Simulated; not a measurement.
# The cost of calculations on CsH6

The system is a crystal of composition CsH6. A run at the r²SCAN level (7 atoms, 12×12×4 k mesh) needed 7.5 min, on 1 thread of an Intel Xeon at 2.5 GHz (Skylake/Cascade Lake).

Cell: 7 atoms, space group P-62m, edges of 5.534, 5.534 and 9.178 Å, angles of 90°, 90° and 120°, 34.77 Å³ per atom. Single points with forces and stress, run with an electronic-structure code. Settings: no spin polarisation.
- PBE (plane waves to 420 eV with PAW; 6×6×4 mesh): 0.93 s on 4 threads of an Intel Xeon 6975P-C (Granite Rapids); no gap, pressure 0.0 GPa, largest force 0.004 eV/Å
- r²SCAN (plane waves to 500 eV with PAW; 12×12×4 mesh; also bands on a path, DOS, Bader charges, populations and fields on a grid): 7.5 min on 1 thread of an Intel Xeon at 2.5 GHz (Skylake/Cascade Lake); no gap, pressure −0.1 GPa, largest force 0.306 eV/Å

No cost ratio is given, since the runs differ in hardware and settings.

The r²SCAN run was launched with `dft run input.yaml --threads 1 --pin off --max-ram 2560MiB --backend cpu --events-out ev --progress --plain --runs-dir out`.

Each time is the wall time of a single run on a host shared with other jobs, which makes it rough. The times of the program are those of a development build of December 2026. Results belong to these settings; their convergence is not shown here.
